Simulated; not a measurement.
# What r²SCAN and CCSD(T) cost for C4H8ClFSi

C4H8ClFSi (SMILES F[Si]1(Cl)CCCC1) has 15 atoms, and is taken here as neutral and with spin multiplicity 1. A run at the CCSD(T)/def2-SVP level (146 basis functions) finished in 26 s, on 4 threads of an Arm Neoverse V1.

Neighbour distances include: Si–Cl 2.06 Å, Si–F 1.63 Å, Si–C 1.87 Å, C–C 1.54 Å. Single points, run with an electronic-structure code. Hardware for each run: 4 threads of an Arm Neoverse V1.

| Method | Basis | Energy (hartree) | Correlation energy (hartree) | HOMO–LUMO gap (eV) | Dipole (D) | Wall time | Notes |
| --- | --- | --- | --- | --- | --- | --- | --- |
| PBE0 | def2-SVPD (218 functions) | −1005.95816 | – | 8.69 | 2.79 | 6.6 s | also forces |
| MP2 | def2-TZVPP (351 functions) | −1005.51152 | −1.23898 | – | – | 9.3 s | 15 frozen orbitals |
| CCSD(T) | def2-SVP (146 functions) | −1004.77377 | −1.06571 | – | – | 26 s | 15 frozen orbitals |

No ratio to PBE0/def2-SVPD is drawn for MP2/def2-TZVPP or CCSD(T)/def2-SVP, since the runs differ in settings.

Another geometry was used too. Neighbour distances include: Si–Cl 2.01 Å, Si–F 1.62 Å, Si–C 1.90 Å, C–C 1.53 to 1.54 Å. Single point, run with an electronic-structure code. Settings: def2-SVP (146 functions); no search from other starts. r²SCAN-D4 took 2.1 s on 4 threads of an Arm Neoverse V1. Result: energy −1006.29257 hartree.

The CCSD(T)/def2-SVP run was launched with `dft run input.yaml --threads 4 --pin off --max-ram 7830MiB --events-out events.jsonl --progress --plain --runs-dir runs`.

Each time is the wall time of a single run on a shared host, where other jobs can slow it. The program was a development build of December 2026, and later builds may differ in speed. Unless noted, its times include a search for a lower state from other starts. Results belong to these settings; their convergence is not shown here.
